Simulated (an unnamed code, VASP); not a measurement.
# The cost of calculations on LuAl3Sb4

The system is a crystal of composition LuAl3Sb4. A relaxation of cell and atoms at the r²SCAN+rVV10 level (8 atoms, 4×6×4 k mesh) finished in 2.3 min in the unnamed code, on 4 threads of an Arm Neoverse V2.

Starting cell: 8 atoms, space group Pm, edges of 7.301, 4.398 and 7.842 Å, angles of 90°, 90.5° and 90°, 31.47 Å³ per atom. Relaxation of cell and atoms, run with the unnamed code. Settings: plane waves to 500 eV with PAW; a 4×6×4 k mesh; no spin polarisation. r²SCAN+rVV10 took 2.3 min on 4 threads of an Arm Neoverse V2. Result: relaxed volume 31.60 Å³/atom, gap 1.25 eV.

The cell is the same as at the start above. Single point with forces, stress and fields on a grid, computed with VASP 6.6.1. Settings: plane waves to 600 eV with PAW (Al, Lu, Sb); a 4×6×4 k mesh; no spin polarisation; PBEsol with 1 MPI rank on an AMD EPYC (Zen 5). Result: gap 0.83 eV, pressure 0.3 GPa, largest force 0.022 eV/Å.

The r²SCAN+rVV10 run was launched with `dft run input.yaml --threads 4 --pin off --max-ram 4608MiB --backend cpu --events-out ev --progress --plain --runs-dir out`.

Times are wall-clock times, each measured once on a shared host, where other jobs can slow it. The unnamed code was a development build of December 2026, and later builds may differ in speed. Gaps are read on the k mesh, which can miss the band edges. The results hold for the settings shown, and need not be converged.
